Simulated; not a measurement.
# CH6BNaOSi at 2 levels of theory: results, times and hardware

CH6BNaOSi has 11 atoms, and is taken here as neutral and with spin multiplicity 1. A run at the r²SCAN-D4/def2-SVP level (105 basis functions) finished in 2.6 s, on 2 threads of an Arm Neoverse V1.

Neighbour distances include: Si–C 1.88 Å, Na–O 1.87 Å, Na–B 2.71 Å, B–O 1.28 Å. Single points, computed with an electronic-structure code. Each one ran with 2 threads of an Arm Neoverse V1.

| Method | Basis | Energy (hartree) | Wall time | Notes |
| --- | --- | --- | --- | --- |
| r²SCAN-D4 | def2-SVP (105 functions) | −593.25035 | 2.6 s | no search from other starts |
| HF | STO-3G (39 functions) | −584.67042 | 0.18 s |  |

No cost ratio is given, since the runs differ in settings.

The r²SCAN-D4/def2-SVP run was launched with `dft run input.yaml --threads 2 --pin off --max-ram 4350MiB --events-out events.jsonl --progress --plain --runs-dir runs`.

Each time is the wall time of a single run on a shared host, where other jobs can slow it. The program was a development build of December 2026, and later builds may differ in speed. Unless noted, its times include a search for a lower state from other starts. Results belong to these settings; their convergence is not shown here.
